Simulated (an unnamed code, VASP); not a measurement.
# K2S at 11 levels of theory: results, times and hardware

The system is a crystal of composition K2S. A run at the G₀W₀@PBE level (3 atoms, 4×4×4 k mesh) finished in 57 s in the unnamed code, on one NVIDIA H100 GPU and 2 threads of an AMD EPYC 7R13 (Zen 3).

Cell: 3 atoms, space group Fm-3m, edges of 5.236 Å, angles of 60°, 33.84 Å³ per atom. Single points, run with the unnamed code. Settings: no spin polarisation.

| Method | Basis | k mesh | Gap (eV) | Pressure (GPa) | Correlation energy (eV/atom) | Wall time | Hardware | Notes |
| --- | --- | --- | --- | --- | --- | --- | --- | --- |
| PBE | PAW, 420 eV | 4×4×4 | 2.38 | 0.4 | – | 0.67 s | 4 threads, AMD EPYC 7R43 (Zen 3) | also forces and stress |
| r²SCAN | PAW, 500 eV | 6×6×6 | 2.75 | 0.0 | – | 1.4 s | 4 threads, Intel Xeon 6975P-C (Granite Rapids) | also forces, stress, bands on a path and fields on a grid |
| HF | PAW, 420 eV | 4×4×4 | 9.00 | 2.1 | – | 85 s | 2 threads, Arm Neoverse N1 | also forces, stress, bands on a path and fields on a grid |
| HSE06 | PAW, 420 eV | 4×4×4 | 3.31 | 0.1 | – | 13 s | 4 threads, AMD EPYC 7R43 (Zen 3) | also forces and stress |
| PBE0 | PAW, 420 eV | 4×4×4 | 4.01 | 0.1 | – | 26 s | 1 × NVIDIA H100 + 2 threads, AMD EPYC 7R13 (Zen 3) | also forces, stress and bands on a path |
| RPA@PBE | norm-conserving potentials, 850 eV | 4×4×4 | – | – | −12.614 | 3.2 min | 1 × NVIDIA H100 + 2 threads, AMD EPYC 7R13 (Zen 3) | response to 193 eV, extrapolated; also fields on a grid |
| G₀W₀@LDA | PAW, 420 eV | 4×4×4 | 3.82 | – | – | 56 s | 2 threads, Intel Xeon 6975P-C (Granite Rapids) | 381 empty bands; screening to 140 eV; contour deformation |
| G₀W₀@PBE | PAW, 420 eV | 4×4×4 | 4.01 | – | – | 57 s | 1 × NVIDIA H100 + 2 threads, AMD EPYC 7R13 (Zen 3) | 1382 empty bands; screening to 300 eV; contour deformation |
| G₀W₀@PBE0 | PAW, 420 eV | 4×4×4 | 4.82 | – | – | 54 s | 1 × NVIDIA H100 + 2 threads, AMD EPYC 7R13 (Zen 3) | 752 empty bands; screening to 220 eV; contour deformation |

No ratio to PBE is drawn for the higher levels, because of different hardware or settings or a very short run. From PBE to HSE06 the gap goes from 2.38 to 3.31 eV. The 3.82 eV of G₀W₀@LDA is a quasiparticle gap; its starting point has 2.11 eV.

The cell is the same as above. Single points, run with VASP 6.6.1. Settings: no spin polarisation.

| Method | Basis | k mesh | Gap (eV) | Pressure (GPa) | Hardware | Notes |
| --- | --- | --- | --- | --- | --- | --- |
| PBE | PAW (K_sv, S), 500 eV | 4×4×4 | 2.38 | 0.5 | 1 MPI rank, Intel Xeon 6975P-C (Granite Rapids) | also fields on a grid |
| r²SCAN | PAW (K_sv, S), 550 eV | 4×4×4 | 2.76 | 0.0 | 1 MPI rank, Intel Xeon 6975P-C (Granite Rapids) |  |
| HF | PAW (K_sv, S), 400 eV | 4×4×4 | 9.03 | 2.0 | 1 MPI rank, Intel Xeon 6975P-C (Granite Rapids) |  |
| PBE0 | PAW (K_sv, S), 400 eV | 4×4×4 | 4.02 | 0.1 | 1 MPI rank, Intel Xeon 6975P-C (Granite Rapids) |  |
| G₀W₀@PBEsol | PAW (K_sv_GW, S_GW), 500 eV | 2×2×2 | 3.48 | – | 1 MPI rank, Intel Xeon Platinum 8488C (Sapphire Rapids) | 42 bands; screening to 60 eV; PRECFOCK = Fast |

The 3.48 eV of G₀W₀@PBEsol is a quasiparticle gap; its starting point has 2.26 eV. r²SCAN, HF and PBE0 include a first step with PBE.

The starting cell is the same as above. Relaxation of cell and atoms, run with VASP 6.6.1. Settings: plane waves to 500 eV with PAW (K_sv, S); a 4×4×4 k mesh; no spin polarisation; HSE06 with 1 MPI rank on an AMD EPYC 9R45 (Zen 5). Result: relaxed volume 34.13 Å³/atom, gap 3.29 eV.

HSE06 includes a first relaxation with PBE.

Starting cell: 3 atoms, space group Fm-3m, edges of 5.276 Å, angles of 60°, 34.61 Å³ per atom. Relaxations of cell and atoms, run with VASP 6.6.1. Settings: a 6×6×6 k mesh; no spin polarisation. Each run used 1 MPI rank on an Intel Xeon Platinum 8259CL (Cascade Lake).

| Method | Basis | Relaxed volume (Å³/atom) | Gap (eV) |
| --- | --- | --- | --- |
| LDA | PAW (K_sv, S), 500 eV | 31.09 | 2.31 |
| r²SCAN | PAW (K_sv, S), 550 eV | 33.93 | 2.75 |

r²SCAN includes a first relaxation with PBE.

Each step of the r²SCAN (VASP, relaxation) run was launched with `mpirun -np 1 vasp_std > vasp.out`.

Times are wall-clock times, each measured once on a shared host, where other jobs can slow it. Other jobs may have used the GPU too. The unnamed code was a development build of December 2026, and later builds may differ in speed. Gaps are read on the k mesh, which can miss the band edges. The 2×2×2 mesh is coarse, and a denser one would cost more. The results hold for the settings shown, and need not be converged.
